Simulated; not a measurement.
# The cost of calculations on C5H8OSi

C5H8OSi (SMILES C[SiH]1C=CC=C1O) has 15 atoms, and is taken here as neutral and with spin multiplicity 1. A run at the r²SCAN-D4/def2-SVP level (142 basis functions) took 2.8 s, on 2 threads of an Intel Xeon at 2.7 GHz. Every run below took under ten seconds.

Neighbour distances include: Si–C 1.88 to 1.91 Å, C–O 1.36 Å, C–C 1.34 to 1.45 Å, Si–H 1.47 Å. Single points, run with an electronic-structure code. Hardware for each run: 2 threads of an Intel Xeon at 2.7 GHz.

| Method | Basis | Energy (hartree) | HOMO–LUMO gap (eV) | Wall time | Notes |
| --- | --- | --- | --- | --- | --- |
| r²SCAN-D4 | def2-SVP (142 functions) | −559.55797 | 3.10 | 2.8 s | no search from other starts |
| HF | STO-3G (47 functions) | −551.09171 | – | 0.53 s |  |

No cost ratio is given, since the runs differ in settings.

The r²SCAN-D4/def2-SVP run was launched with `dft run input.yaml --threads 2 --pin off --max-ram 5220MiB --events-out events.jsonl --progress --plain --runs-dir runs`.

Each time is the wall time of a single run on a shared host, where other jobs can slow it. The program was a development build of December 2026, and later builds may differ in speed. Unless noted, its times include a search for a lower state from other starts. The results hold for the settings shown, and need not be converged.
